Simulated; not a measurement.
# How long does CCSD(T) take for Tl3?

Tl3 has 3 atoms, and is taken here with a charge of +1 and with spin multiplicity 1. A run at the CCSD(T)/def2-TZVPP level (150 basis functions) took 28 s, on 4 threads of an Arm Neoverse V1, building on an earlier run.

No bond of normal length joins Tl, Tl and Tl, which come within 3.72 Å. Single points, computed with an electronic-structure code. Settings: no search from other starts; core potential; started from an earlier run. Each one ran with 4 threads of an Arm Neoverse V1.

| Method | Basis | Energy (hartree) | Correlation energy (hartree) | HOMO–LUMO gap (eV) | Wall time | Notes |
| --- | --- | --- | --- | --- | --- | --- |
| PBE-D4 | def2-TZVP (150 functions) | −517.50724 | – | 0.28 | 1.1 s |  |
| revPBE-D4 | def2-TZVP (150 functions) | −517.65995 | – | 0.31 | 1.1 s |  |
| r²SCAN-D4 | def2-TZVP (150 functions) | −517.62011 | – | 0.59 | 2.5 s |  |
| B3LYP-D4 | def2-TZVP (150 functions) | −517.59368 | – | 1.15 | 1.6 s |  |
| PBE0-D4 | def2-TZVP (150 functions) | −517.38740 | – | 1.49 | 1.6 s |  |
| ωB97M-V | def2-TZVP (150 functions) | −517.13555 | – | 4.41 | 5.5 s |  |
| PBE-QIDH | def2-TZVP (150 functions) | −516.69541 | – | – | 7.0 s | 12 frozen orbitals; also forces |
| MP2 | def2-TZVP (150 functions) | −515.47082 | −1.07434 | – | 2.0 s | 12 frozen orbitals |
| RPA@PBE | def2-TZVP (150 functions) | −515.68862 | −1.33853 | – | 7.0 s | 12 frozen orbitals |
| CCSD(T) | def2-TZVPP (150 functions) | −515.41620 | −1.01972 | – | 28 s | 12 frozen orbitals |

No ratio to PBE-D4/def2-TZVP is drawn for the higher levels, because of different settings or a start from an earlier run.

The CCSD(T)/def2-TZVPP run was launched with `dft run in.yaml --threads 4 --pin off --events-out ev --progress --plain --max-ram 3916MiB`.

Each time is the wall time of a single run on a shared host, where other jobs can slow it. The times of the program are those of a development build of December 2026. The results hold for the settings shown, and need not be converged.
